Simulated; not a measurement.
# CH5Si2 at 6 levels of theory: results, times and hardware

CH5Si2 has 8 atoms, and is taken here with a charge of −1 and with spin multiplicity 1. A run at the CCSD(T)/def2-TZVPPD level (218 basis functions) took 61 s, on 2 threads of an Arm Neoverse V1. Every run below took under five minutes.

Neighbour distances: Si–Si 2.18 Å, Si–C 1.91 Å, Si–H 1.51 to 1.55 Å, C–H 1.09 to 1.10 Å. Single points, computed with an electronic-structure code. Settings: def2-TZVPPD (218 functions). Hardware for each run: 2 threads of an Arm Neoverse V1.

| Method | Energy (hartree) | Correlation energy (hartree) | HOMO–LUMO gap (eV) | Wall time | Notes |
| --- | --- | --- | --- | --- | --- |
| PBE-D4 | −619.76748 | – | – | 2.9 s |  |
| r²SCAN-D4 | −620.03613 | – | – | 5.5 s |  |
| B3LYP-D4 | −620.17415 | – | – | 4.0 s |  |
| PBE0-D4 | −619.82520 | – | 3.90 | 3.8 s |  |
| ωB97M-V | −620.03675 | – | – | 13 s |  |
| CCSD(T) | −619.12933 | −0.50694 | – | 61 s | 11 frozen orbitals |

On like hardware and at like settings, r²SCAN-D4 took about 1.9 times as long as PBE-D4, ωB97M-V about 4.3 times and CCSD(T) about 21 times.

The CCSD(T) run was launched with `dft run in.yaml --threads 2 --pin off --events-out ev --progress --plain --max-ram 4352MiB`.

Times are wall-clock times, each measured once on a host shared with other jobs, which makes it rough. The times of the program are those of a development build of December 2026. Unless noted, its times include a search for a lower state from other starts. Results belong to these settings; their convergence is not shown here.
